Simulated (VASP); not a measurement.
# Timings for PuRh3: LDA, r²SCAN and more

The system is a crystal of composition PuRh3. A run at the r²SCAN level (4 atoms, 8×8×8 k mesh) finished in 14 min in VASP, with 1 MPI rank on an AMD EPYC 7R13 (Zen 3).

Cell: 4 atoms, space group Pm-3m, edges of 4.020 Å, angles of 90°, 16.24 Å³ per atom. Single points, run with VASP 6.6.1. Settings: an 8×8×8 k mesh.
- LDA (plane waves to 500 eV with PAW (Pu, Rh_pv); spin-polarised; also populations): 4.9 min with 1 MPI rank on an Intel Xeon 6975P-C (Granite Rapids); no gap, pressure −17.5 GPa, net moment 0.00 μB
- PBEsol (plane waves to 500 eV with PAW (Pu, Rh_pv); spin-polarised; also populations): 9.9 min with 1 MPI rank on an AMD EPYC 7R13 (Zen 3); no gap, pressure −12.8 GPa, net moment 0.12 μB
- r²SCAN (plane waves to 800 eV with PAW (Pu, Rh_pv); no spin polarisation): 14 min with 1 MPI rank on an AMD EPYC 7R13 (Zen 3); no gap, pressure −7.1 GPa

No ratio to LDA is drawn for r²SCAN, since the runs differ in hardware and settings. The time of r²SCAN includes a first step with PBE, which took 5.7 min. A busy host probably lengthened the runs of PBEsol and r²SCAN.

Each step of the r²SCAN run was launched with `mpirun -np 1 vasp_std > vasp.out`.

Times are wall-clock times, each measured once on a host shared with other jobs, which makes it rough. Some runs may not have reached the lowest state. The results hold for the settings shown, and need not be converged.
